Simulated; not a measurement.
Pb3O4: results and run times by method

The system is a crystal of composition Pb3O4. A run at the HSE06 level (14 atoms, 2×2×4 k mesh) took 91 s, on one NVIDIA H100 GPU and 2 threads of an AMD EPYC 7R13 (Zen 3).

Cell: 14 atoms, space group Pbam, edges of 6.960, 9.944 and 3.449 Å, angles of 90°, 17.05 Å³ per atom. Single points with forces, stress and bands on a path, computed with an electronic-structure code. Settings: no spin polarisation. Hardware for each run: one NVIDIA H100 GPU and 2 threads of an AMD EPYC 7R13 (Zen 3).

Method  Basis        k mesh  Gap (eV)  Pressure (GPa)  Largest force (eV/Å)  Wall time
PBE     PAW, 420 eV  4×4×8   1.08      4.2             0.293                 17 s
r²SCAN  PAW, 500 eV  4×4×8   1.35      0.0             0.002                 31 s
HSE06   PAW, 420 eV  2×2×4   1.88      −1.2            0.286                 91 s
PBE0    PAW, 420 eV  2×2×4   2.55      −1.3            0.291                 78 s

No ratio to PBE is drawn for r²SCAN, HSE06 or PBE0, since the runs differ in settings.

Starting cell: 14 atoms, space group Pbam, edges of 7.066, 10.151 and 3.506 Å, angles of 90°, 17.96 Å³ per atom. Relaxation of cell and atoms, computed with an electronic-structure code. Settings: plane waves to 500 eV with PAW; a 4×2×6 k mesh; no spin polarisation. r²SCAN took 26 s on one NVIDIA H100 GPU and 2 threads of an AMD EPYC 7R13 (Zen 3). Result: relaxed volume 17.05 Å³/atom, gap 1.35 eV.

Each time is the wall time of a single run on a host shared with other jobs, which makes it rough. Other jobs may have used the GPU too. The program was a development build of December 2026, and later builds may differ in speed. Gaps are read on the k mesh, which can miss the band edges. Results belong to these settings; their convergence is not shown here.
